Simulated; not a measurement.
# What HF and r²SCAN cost for Si3H6Cl

Si3H6Cl (SMILES [SiH2+][SiH]([SiH3])Cl) has 10 atoms, and is taken here with a charge of +1 and with spin multiplicity 1. A run at the r²SCAN-D4/def2-SVP level (102 basis functions) needed 1.6 s, on 2 threads of an Intel Xeon Platinum 8375C (Ice Lake). Every run below took under ten seconds.

Neighbour distances: Si–Cl 2.03 Å, Si–Si 2.38 to 2.40 Å, Si–H 1.46 to 1.48 Å. Single points, computed with an electronic-structure code. Each run used 2 threads of an Intel Xeon Platinum 8375C (Ice Lake).

| Method | Basis | Energy (hartree) | HOMO–LUMO gap (eV) | Wall time | Notes |
| --- | --- | --- | --- | --- | --- |
| r²SCAN-D4 | def2-SVP (102 functions) | −1331.45644 | 2.07 | 1.6 s | no search from other starts |
| HF | STO-3G (42 functions) | −1314.73653 | – | 0.28 s |  |

No ratio is drawn from the two times, since the runs differ in settings.

The r²SCAN-D4/def2-SVP run was launched with `dft run input.yaml --threads 2 --pin off --max-ram 4350MiB --events-out events.jsonl --progress --plain --runs-dir runs`.

Each time is the wall time of a single run on a host shared with other jobs, which makes it rough. The times of the program are those of a development build of December 2026. Unless noted, its times include a search for a lower state from other starts. The results hold for the settings shown, and need not be converged.
